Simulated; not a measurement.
# Timings for NaB32P32: PBEsol and HSE06

The system is a supercell of composition NaB32P32 with a charge of +1 per cell. A run at the HSE06 level (65 atoms, 1×1×1 shifted k mesh) took 8.0 s, on one NVIDIA GB200 GPU and 8 threads of an Arm Neoverse V2.

Cell: 65 atoms, edges of 9.040 Å, angles of 90°, 11.37 Å³ per atom. Single point with forces, populations and analysis of states, computed with an electronic-structure code. Settings: plane waves to 420 eV with PAW; a 1×1×1 shifted k mesh; no spin polarisation; symmetry off. HSE06 took 8.0 s on one NVIDIA GB200 GPU and 8 threads of an Arm Neoverse V2. Result: largest force 0.084 eV/Å.

At one k point in this cell, the results of HSE06 may be off.

Starting cell: 65 atoms, edges of 9.040 Å, angles of 90°, 11.37 Å³ per atom. Its atoms' positions may differ from those above. Relaxation of the atoms, run with an electronic-structure code. Further output: populations. Settings: plane waves to 420 eV with PAW; a 1×1×1 shifted k mesh; no spin polarisation; symmetry off. PBEsol took 2.8 s on one NVIDIA GB200 GPU and 8 threads of an Arm Neoverse V2. Result: gap 1.96 eV.

The HSE06 run was launched with `dft run in.yaml --threads 8 --pin off --max-ram 118750MiB --runs-dir r --events-out ev --progress --plain --backend cuda --devices 0, --max-vram 170GiB`.

Each time is the wall time of a single run on a host shared with other jobs, which makes it rough. Other jobs may have used the GPU too. The program was a development build of December 2026, and later builds may differ in speed. Gaps lie between the cell's highest filled and lowest empty level on the k mesh. The results hold for the settings shown, and need not be converged.
